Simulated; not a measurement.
# Timings for Cu3O4: PBE, RPA@PBE and more

Cu3O4 has 7 atoms, and is taken here with a charge of −1 and with spin multiplicity 1. A run at the RPA@PBE/def2-TZVPD level (304 basis functions) finished in 68 s, on 4 threads of an Intel Xeon 6975P-C (Granite Rapids), building on an earlier run.

Neighbour distances: Cu–Cu 2.35 to 2.59 Å, Cu–O 1.80 to 1.98 Å, O–O 1.41 Å. Single points, computed with an electronic-structure code. Settings: no search from other starts. Hardware for each run: 4 threads of an Intel Xeon 6975P-C (Granite Rapids).

| Method | Basis | Energy (hartree) | Correlation energy (hartree) | HOMO–LUMO gap (eV) | Wall time | Notes |
| --- | --- | --- | --- | --- | --- | --- |
| PBE-D4 | def2-TZVPD (304 functions) | −5221.65064 | – | 0.16 | 4.4 s | started from an earlier run; also forces |
| B97M-V | def2-TZVPD (304 functions) | −5221.52328 | – | 0.42 | 11 s | started from an earlier run |
| r²SCAN-D4 | def2-TZVPD (304 functions) | −5222.47823 | – | 0.31 | 6.5 s | started from an earlier run |
| HF | STO-3G (74 functions) | −5156.18768 | – | 5.96 | 3.4 s |  |
| CAM-B3LYP-D4 | def2-TZVPD (304 functions) | −5222.80454 | – | 4.13 | 15 s | started from an earlier run |
| PBE0-D4 | def2-TZVPD (304 functions) | −5221.53521 | – | 2.05 | 16 s | started from an earlier run |
| B2PLYP | def2-TZVPD (304 functions) | −5221.55071 | – | – | 15 s | 31 frozen orbitals; started from an earlier run |
| MP2 | def2-TZVPD (304 functions) | −5218.65568 | −2.54702 | – | 62 s | 31 frozen orbitals; started from an earlier run |
| RPA@PBE | def2-TZVPD (304 functions) | −5219.18458 | −3.30233 | – | 68 s | 31 frozen orbitals; started from an earlier run |

No ratio to PBE-D4/def2-TZVPD is drawn for the higher levels, since the runs differ in settings. The highest filled level lies above zero in at least one run, where the extra charge is then held only by the finite basis.

The RPA@PBE/def2-TZVPD run was launched with `dft run in.yaml --threads 4 --pin off --events-out ev --progress --plain --max-ram 4787MiB`.

Each time is the wall time of a single run on a shared host, where other jobs can slow it. The program was a development build of December 2026, and later builds may differ in speed. Results belong to these settings; their convergence is not shown here.
